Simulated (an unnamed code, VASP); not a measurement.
The cost of calculations on ZrAgCu4

The system is a crystal of composition ZrAgCu4. A run at the r²SCAN level (6 atoms, 4×4×4 k mesh) needed 3.1 min in VASP, with 1 MPI rank on an AMD EPYC (Zen 4).

Starting cell: 6 atoms, space group F-43m, edges of 4.954 Å, angles of 60°, 14.33 Å³ per atom. Relaxation of cell and atoms, run with the unnamed code. Settings: plane waves to 420 eV with PAW; a 10×10×10 k mesh; no spin polarisation; PBE. Result: relaxed volume 14.34 Å³/atom, no gap.

Another cell: 6 atoms, space group F-43m, edges of 4.923 Å, angles of 60°, 14.06 Å³ per atom. Single point with forces and stress, run with VASP 6.6.1. Settings: plane waves to 660 eV with PAW (Ag, Cu, Zr_sv); a 4×4×4 k mesh; no spin polarisation. r²SCAN took 3.1 min with 1 MPI rank on an AMD EPYC (Zen 4). Result: no gap, pressure −1.6 GPa, largest force 0.007 eV/Å.

The time of r²SCAN includes a first step with PBE, which took 46 s.

Each step of the r²SCAN run was launched with:
    mpirun -np 1 vasp_std > vasp.out

Times are wall-clock times, each measured once on a host shared with other jobs, which makes it rough. The results hold for the settings shown, and need not be converged.
